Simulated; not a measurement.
# C4H3FO2Se at 3 levels of theory: results, times and hardware

C4H3FO2Se (SMILES O=C1C[Se]C(F)=CO1) has 11 atoms, and is taken here as neutral and with spin multiplicity 1. A run at the CCSD(T)/def2-SVP level (145 basis functions) needed 25 s, on 4 threads of an Intel Xeon Platinum 8488C (Sapphire Rapids). Every run below took under a minute.

Neighbour distances include: C–Se 1.90 to 1.97 Å, C–F 1.34 Å, C–O 1.20 to 1.37 Å, C–C 1.34 to 1.51 Å. Single points, computed with an electronic-structure code. Each run used 4 threads of an Intel Xeon Platinum 8488C (Sapphire Rapids).

| Method | Basis | Energy (hartree) | Correlation energy (hartree) | Wall time | Notes |
| --- | --- | --- | --- | --- | --- |
| MP2 | def2-TZVPP (307 functions) | −2803.94631 | −1.60037 | 9.3 s | 16 frozen orbitals |
| CCSD(T) | def2-SVP (145 functions) | −2802.92788 | −1.36406 | 25 s | 16 frozen orbitals |

No cost ratio is given, since the runs differ in settings.

Another geometry was used too. Neighbour distances include: C–Se 1.90 to 1.97 Å, C–F 1.34 Å, C–O 1.20 to 1.36 Å, C–C 1.33 to 1.51 Å. Single point, run with an electronic-structure code. Settings: def2-SVP (145 functions); no search from other starts. r²SCAN-D4 took 1.2 s on 4 threads of an Intel Xeon Platinum 8488C (Sapphire Rapids). Result: energy −2805.23557 hartree.

The CCSD(T)/def2-SVP run was launched with `dft run input.yaml --threads 4 --pin off --max-ram 7830MiB --events-out events.jsonl --progress --plain --runs-dir runs`.

Times are wall-clock times, each measured once on a shared host, where other jobs can slow it. The program was a development build of December 2026, and later builds may differ in speed. Unless noted, its times include a search for a lower state from other starts. Results belong to these settings; their convergence is not shown here.
